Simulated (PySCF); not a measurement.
How long does PBE0 take for C7H12Ge?

C7H12Ge (SMILES C1=C[CH](C2CC2)[GeH2][CH2]1) has 20 atoms, and is taken here as neutral and with spin multiplicity 1. An NMR calculation at the PBE0/pcSseg-1 level (220 basis functions) needed 55 s in PySCF, on 1 thread of an Intel Xeon Platinum 8488C (Sapphire Rapids). Every run below took under a minute.

Neighbour distances: Ge–C 1.97 to 1.98 Å, C–C 1.34 to 1.51 Å, Ge–H 1.54 Å, C–H 1.09 to 1.11 Å. NMR calculations, computed with PySCF 2.14.0 (with in-house routines). Settings: pcSseg-1 (220 functions); density fitting. Hardware for each run: 1 thread of an Intel Xeon Platinum 8488C (Sapphire Rapids).

Method  Mean C shielding (ppm)  Mean H shielding (ppm)  HOMO–LUMO gap (eV)  Wall time  Notes
B97-2   131.0                   29.12                   7.20                42 s
PBE0    130.8                   29.00                   7.50                55 s       also field gradients and fields on a grid

No ratio is drawn from the two times, since the runs differ in settings.

Each time is the wall time of a single run on a host shared with other jobs, which makes it rough. Results belong to these settings; their convergence is not shown here.
